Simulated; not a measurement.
# What PBE and CCSD(T) cost for B2SiH5

B2SiH5 has 8 atoms, and is taken here with a charge of +1 and with spin multiplicity 1. A run at the CCSD(T)/def2-TZVPP level (174 basis functions) finished in 13 s, on 2 threads of an Arm Neoverse V2. Every run below took under a minute.

Neighbour distances: B–Si 1.87 to 2.01 Å, B–B 1.68 Å, Si–H 1.48 to 1.66 Å, B–H 1.18 to 1.35 Å. Single points, computed with an electronic-structure code. Settings: def2-TZVPP (174 functions). Each one ran with 2 threads of an Arm Neoverse V2.

| Method | Energy (hartree) | Correlation energy (hartree) | HOMO–LUMO gap (eV) | Wall time | Notes |
| --- | --- | --- | --- | --- | --- |
| PBE-D4 | −341.60771 | – | – | 1.2 s |  |
| r²SCAN-D4 | −341.77967 | – | – | 2.5 s |  |
| B3LYP-D4 | −341.87964 | – | – | 1.9 s |  |
| PBE0-D4 | −341.64812 | – | 5.21 | 1.8 s |  |
| ωB97M-V | −341.77820 | – | – | 5.5 s |  |
| CCSD(T) | −341.24671 | −0.38835 | – | 13 s | 7 frozen orbitals |

At the same numerical settings on the same kind of machine, r²SCAN-D4 took about 2.0 times as long as PBE-D4, ωB97M-V about 4.4 times and CCSD(T) about 10 times.

The CCSD(T) run was launched with `dft run in.yaml --threads 2 --pin off --events-out ev --progress --plain --max-ram 4352MiB`.

Each time is the wall time of a single run on a shared host, where other jobs can slow it. The program was a development build of December 2026, and later builds may differ in speed. Unless noted, its times include a search for a lower state from other starts. Results belong to these settings; their convergence is not shown here.
